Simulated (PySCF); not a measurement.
C5H9BS at 2 levels of theory: results, times and hardware

C5H9BS (SMILES BC1=CCCCS1) has 16 atoms, and is taken here as neutral and with spin multiplicity 1. A run at the PBE0/def2-SVP level (147 basis functions) took 9.6 s in PySCF, on 1 thread of an Intel Xeon 6975P-C (Granite Rapids). Every run below took under a minute.

Neighbour distances include: C–S 1.78 to 1.83 Å, C–C 1.35 to 1.53 Å, B–C 1.54 Å, C–H 1.08 to 1.10 Å. Single points, computed with PySCF 2.14.0 (with in-house routines). Settings: density fitting. Each run used 1 thread of an Intel Xeon 6975P-C (Granite Rapids).

Method  Basis                     Energy (hartree)  HOMO–LUMO gap (eV)  Dipole (D)  Wall time  Notes
r²SCAN  6-31+G* (148 functions)   −618.77787        2.76                4.59        18 s       continuum solvent, dimethylsulfoxide
PBE0    def2-SVP (147 functions)  −618.26523        4.18                3.78        9.6 s      continuum solvent, chloroform

No cost ratio is given, since the runs differ in settings.

Each time is the wall time of a single run on a host shared with other jobs, which makes it rough. Results belong to these settings; their convergence is not shown here.
